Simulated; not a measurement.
# How long does CCSD(T) take for CH2B2OSi?

CH2B2OSi has 7 atoms, and is taken here as neutral and with spin multiplicity 1. A run at the CCSD(T)/def2-TZVPP level (194 basis functions) finished in 47 s, on 2 threads of an AMD EPYC 7R32. Every run below took under a minute.

Neighbour distances include: Si–C 1.83 Å, B–Si 1.84 to 2.36 Å, C–O 1.50 Å, B–O 1.33 Å. Single points, computed with an electronic-structure code. Settings: def2-TZVPP (194 functions). Hardware for each run: 2 threads of an AMD EPYC 7R32.

| Method | Energy (hartree) | Correlation energy (hartree) | HOMO–LUMO gap (eV) | Wall time | Notes |
| --- | --- | --- | --- | --- | --- |
| PBE-D4 | −453.28793 | – | – | 1.9 s |  |
| r²SCAN-D4 | −453.51184 | – | – | 3.9 s |  |
| B3LYP-D4 | −453.65512 | – | – | 2.5 s |  |
| PBE0-D4 | −453.31233 | – | 4.05 | 2.7 s |  |
| ωB97M-V | −453.54819 | – | – | 8.0 s |  |
| CCSD(T) | −452.82477 | −0.76903 | – | 47 s | 9 frozen orbitals |

With matching settings and hardware, r²SCAN-D4 took about 2.0 times as long as PBE-D4, ωB97M-V about 4.2 times and CCSD(T) about 25 times.

The CCSD(T) run was launched with `dft run in.yaml --threads 2 --pin off --events-out ev --progress --plain --max-ram 4352MiB`.

Times are wall-clock times, each measured once on a shared host, where other jobs can slow it. The times of the program are those of a development build of December 2026. Unless noted, its times include a search for a lower state from other starts. Results belong to these settings; their convergence is not shown here.
